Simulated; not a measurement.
# The cost of calculations on C8H15NSn

C8H15NSn has 25 atoms, and is taken here with a charge of +1 and with spin multiplicity 2. A run at the PBE0-D4/def2-TZVP level (419 basis functions) finished in 4.7 s, on one NVIDIA H100 GPU and 2 threads of an AMD EPYC 7R13 (Zen 3).

Neighbour distances include: Sn–N 2.08 Å, Sn–C 2.15 to 2.17 Å, C–N 1.45 Å, C–C 1.35 Å. Single points, computed with an electronic-structure code. Settings: def2-TZVP (419 functions); unrestricted; no search from other starts; density fitting; core potential. Each run used one NVIDIA H100 GPU and 2 threads of an AMD EPYC 7R13 (Zen 3).
- PBE-D4 (started from an earlier run): 4.3 s; energy −582.20820 hartree
- CAM-B3LYP-D4 (started from an earlier run): 7.5 s; energy −582.47113 hartree
- PBE0-D4: 4.7 s; energy −582.25251 hartree

No ratio to PBE-D4 is drawn for CAM-B3LYP-D4 or PBE0-D4, because of different settings or a start from an earlier run.

The PBE0-D4 run was launched with `dft run in.yaml --threads 2 --pin off --events-out ev --progress --plain --max-ram 22528MiB --backend cuda --devices 0, --max-vram 18GiB`.

Times are wall-clock times, each measured once on a host shared with other jobs, which makes it rough. Other jobs may have used the GPU too. The program was a development build of December 2026, and later builds may differ in speed. The results hold for the settings shown, and need not be converged.
